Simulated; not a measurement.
# CH2ClFSi: results and run times by method

CH2ClFSi has 6 atoms, and is taken here as neutral and with spin multiplicity 1. A run at the CCSD(T)/def2-TZVPP level (174 basis functions) took 58 s, on 2 threads of an Intel Xeon Platinum 8175M (Skylake). Every run below took under a minute.

Neighbour distances: Si–Cl 2.08 Å, Si–C 1.93 Å, C–F 1.42 Å, C–H 1.09 Å. Single points, computed with an electronic-structure code. Settings: def2-TZVPP (174 functions). Hardware for each run: 2 threads of an Intel Xeon Platinum 8175M (Skylake).
- PBE-D4: 3.2 s; energy −888.43874 hartree
- r²SCAN-D4: 6.0 s; energy −888.78940 hartree
- B3LYP-D4: 4.4 s; energy −888.95957 hartree
- PBE0-D4: 4.3 s; energy −888.50094 hartree, HOMO–LUMO gap 4.24 eV
- ωB97M-V: 11 s; energy −888.83458 hartree
- CCSD(T) (12 frozen orbitals): 58 s; energy −887.74182 hartree, correlation energy −0.77145 hartree

At the same numerical settings on the same kind of machine, r²SCAN-D4 took about 1.9 times as long as PBE-D4, ωB97M-V about 3.4 times and CCSD(T) about 18 times.

The CCSD(T) run was launched with `dft run in.yaml --threads 2 --pin off --events-out ev --progress --plain --max-ram 4352MiB`.

Times are wall-clock times, each measured once on a shared host, where other jobs can slow it. The program was a development build of December 2026, and later builds may differ in speed. Unless noted, its times include a search for a lower state from other starts. The results hold for the settings shown, and need not be converged.
